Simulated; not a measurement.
C6H5Cl3Sn: results and run times by method

C6H5Cl3Sn (SMILES [Cl][Sn]([Cl])([Cl])[c]1ccccc1) has 15 atoms, and is taken here as neutral and with spin multiplicity 1. A run at the CCSD(T)/def2-TZVPP level (432 basis functions) took 24 s, on one NVIDIA H100 GPU and 4 threads of an AMD EPYC 7R13 (Zen 3). Every run below took under a minute.

Neighbour distances: Sn–Cl 2.31 Å, Sn–C 2.10 Å, C–C 1.39 Å, C–H 1.08 Å. Single points, run with an electronic-structure code. Settings: core potential. Each one ran with one NVIDIA H100 GPU and 4 threads of an AMD EPYC 7R13 (Zen 3).

Method     Basis                       Energy (hartree)  Correlation energy (hartree)  HOMO–LUMO gap (eV)  Dipole (D)  Wall time  Notes
LDA        def2-TZVPP (432 functions)  −1819.89863       –                             4.16                –           4.6 s
BLYP-D4    def2-TZVPP (432 functions)  −1826.70031       –                             4.11                –           4.0 s
B97M-V     def2-TZVPP (432 functions)  −1826.48724       –                             4.67                –           4.9 s
r²SCAN-D4  def2-TZVPP (432 functions)  −1826.68588       –                             4.63                4.47        4.8 s      also forces
BHLYP-D4   def2-TZVPP (432 functions)  −1826.63743       –                             7.91                –           2.9 s
HSE06-D4   def2-TZVPP (432 functions)  −1826.07556       –                             5.37                –           2.9 s
PBE0-D4    def2-TZVPP (432 functions)  −1826.11398       –                             6.13                –           4.4 s
B2PLYP     def2-TZVPP (432 functions)  −1826.01999       –                             –                   –           3.4 s      25 frozen orbitals
MP2        def2-QZVPP (784 functions)  −1824.44314       −2.14800                      –                   –           6.0 s      25 frozen orbitals
RPA@PBE    def2-TZVPP (432 functions)  −1824.95925       −2.82398                      –                   –           5.0 s      25 frozen orbitals
CCSD(T)    def2-TZVPP (432 functions)  −1824.20072       −1.95586                      –                   –           24 s       25 frozen orbitals

No ratio to LDA/def2-TZVPP is drawn for the higher levels, because of different settings or a GPU on a shared host.

The CCSD(T)/def2-TZVPP run was launched with:
    dft run in.yaml --threads 4 --pin off --events-out ev --progress --plain --max-ram 46080MiB --backend cuda --devices 0, --max-vram 37GiB

Each time is the wall time of a single run on a shared host, where other jobs can slow it. Other jobs may have used the GPU too. The program was a development build of December 2026, and later builds may differ in speed. Unless noted, its times include a search for a lower state from other starts. Results belong to these settings; their convergence is not shown here.
